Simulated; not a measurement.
# The cost of calculations on YN

The system is a periodic cell of composition YN. A run at the HSE06 level (64 atoms, 1×1×1 k mesh) finished in 45 s, on one NVIDIA H100 GPU and 2 threads of an AMD EPYC 7R13 (Zen 3). Every run below took under a minute.

Cell: 64 atoms, space group P1, edges of 9.713, 9.713 and 9.528 Å, angles of 90°, 14.05 Å³ per atom. Single points with forces, populations, fields on a grid and analysis of states, run with an electronic-structure code. Settings: plane waves to 420 eV with PAW; a 1×1×1 k mesh; no spin polarisation. Each one ran with one NVIDIA H100 GPU and 2 threads of an AMD EPYC 7R13 (Zen 3).
- PBE: 6.1 s; gap 0.08 eV, largest force 3.450 eV/Å
- HSE06: 45 s; gap 0.94 eV, largest force 3.735 eV/Å

No ratio is drawn from the two times, because of a GPU on a shared host. From PBE to HSE06 the gap goes from 0.08 to 0.94 eV. The forces show that the atoms are well away from equilibrium.

The HSE06 run was launched with `dft run in.yaml --threads 2 --pin off --max-ram 19000MiB --runs-dir r --events-out ev --progress --plain --backend cuda --devices 0, --max-vram 18GiB`.

Times are wall-clock times, each measured once on a shared host, where other jobs can slow it. Other jobs may have used the GPU too. The program was a development build of December 2026, and later builds may differ in speed. Gaps are read on the k mesh, which can miss the band edges. Results belong to these settings; their convergence is not shown here.
